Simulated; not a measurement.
# Tl2Br at 10 levels of theory: results, times and hardware

Tl2Br has 3 atoms, and is taken here as neutral and with spin multiplicity 2. A run at the CCSD(T)/def2-SVP level (84 basis functions) took 13 s, on 4 threads of an Intel Xeon at 2.5 GHz, building on an earlier run. Every run below took under a minute.

Neighbour distances: Tl–Tl 3.48 Å, Tl–Br 2.92 Å. Single points, run with an electronic-structure code. Settings: unrestricted; no search from other starts; core potential; started from an earlier run. Each one ran with 4 threads of an Intel Xeon at 2.5 GHz.

| Method | Basis | Energy (hartree) | Correlation energy (hartree) | Dipole (D) | Wall time | Notes |
| --- | --- | --- | --- | --- | --- | --- |
| PBE-D4 | def2-TZVP (148 functions) | −2918.99075 | – | 3.21 | 5.0 s | also forces |
| revPBE-D4 | def2-TZVP (148 functions) | −2919.25520 | – | – | 4.3 s |  |
| r²SCAN-D4 | def2-TZVP (148 functions) | −2919.44506 | – | – | 9.0 s |  |
| HSE06-D4 | def2-TZVP (148 functions) | −2919.00519 | – | – | 10 s |  |
| LC-ωPBE | def2-TZVP (148 functions) | −2918.96981 | – | – | 10 s |  |
| PBE0-D4 | def2-TZVP (148 functions) | −2919.00147 | – | – | 8.6 s |  |
| B2PLYP | def2-TZVP (148 functions) | −2918.46428 | – | – | 11 s | 17 frozen orbitals |
| MP2 | def2-TZVP (148 functions) | −2916.55482 | −0.99955 | – | 8.5 s | 17 frozen orbitals |
| RPA@PBE | def2-TZVP (148 functions) | −2916.81047 | −1.30678 | – | 9.6 s | 17 frozen orbitals |
| CCSD(T) | def2-SVP (84 functions) | −2915.62934 | −0.39397 | – | 13 s | 17 frozen orbitals |

No ratio to PBE-D4/def2-TZVP is drawn for the higher levels, since the runs differ in settings.

The CCSD(T)/def2-SVP run was launched with `dft run in.yaml --threads 4 --pin off --events-out ev --progress --plain --max-ram 3916MiB`.

Times are wall-clock times, each measured once on a host shared with other jobs, which makes it rough. The program was a development build of December 2026, and later builds may differ in speed. The results hold for the settings shown, and need not be converged.
